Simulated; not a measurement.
# Timings for CH5FGeSSi: PBE, CCSD(T) and more

CH5FGeSSi (SMILES F[Si]1([GeH3])CS1) has 10 atoms, and is taken here as neutral and with spin multiplicity 1. A run at the CCSD(T)/def2-TZVPP level (264 basis functions) finished in 80 s, on 4 threads of an AMD EPYC 9R45 (Zen 5). Every run below took under five minutes.

Neighbour distances include: Ge–Si 2.36 Å, Si–S 2.07 Å, Si–F 1.60 Å, C–S 1.88 Å. Single points, computed with an electronic-structure code. Each run used 4 threads of an AMD EPYC 9R45 (Zen 5).

| Method | Basis | Energy (hartree) | Correlation energy (hartree) | HOMO–LUMO gap (eV) | Dipole (D) | Wall time | Notes |
| --- | --- | --- | --- | --- | --- | --- | --- |
| PBE-D4 | def2-TZVPP (264 functions) | −2905.02310 | – | 4.75 | 1.78 | 1.2 s | also forces |
| r²SCAN-D4 | def2-TZVPP (264 functions) | −2905.67804 | – | 5.23 | 1.87 | 2.1 s | also forces |
| B3LYP-D4 | def2-TZVPP (264 functions) | −2905.89939 | – | 6.33 | 1.90 | 2.5 s | also forces |
| PBE0-D4 | def2-TZVPP (264 functions) | −2905.14273 | – | 6.77 | – | 1.7 s |  |
| ωB97X-V | def2-TZVPP (264 functions) | −2905.45789 | – | 11.12 | – | 3.7 s |  |
| B2PLYP | def2-TZVPP (264 functions) | −2905.09138 | – | – | – | 2.7 s | 21 frozen orbitals |
| MP2 | def2-QZVPP (493 functions) | −2903.55723 | −1.29055 | – | – | 10 s | 21 frozen orbitals |
| CCSD(T) | def2-TZVPP (264 functions) | −2903.24447 | −1.04655 | – | – | 80 s | 21 frozen orbitals |

On like hardware and at like settings, r²SCAN-D4/def2-TZVPP took about 1.8 times as long as PBE-D4/def2-TZVPP, and B3LYP-D4/def2-TZVPP about 2.1 times. No ratio to PBE-D4/def2-TZVPP is drawn for the other higher levels, since the runs differ in settings.

The CCSD(T)/def2-TZVPP run was launched with `dft run in.yaml --threads 4 --pin off --events-out ev --progress --plain --max-ram 10444MiB`.

Times are wall-clock times, each measured once on a shared host, where other jobs can slow it. The times of the program are those of a development build of December 2026. Unless noted, its times include a search for a lower state from other starts. The results hold for the settings shown, and need not be converged.
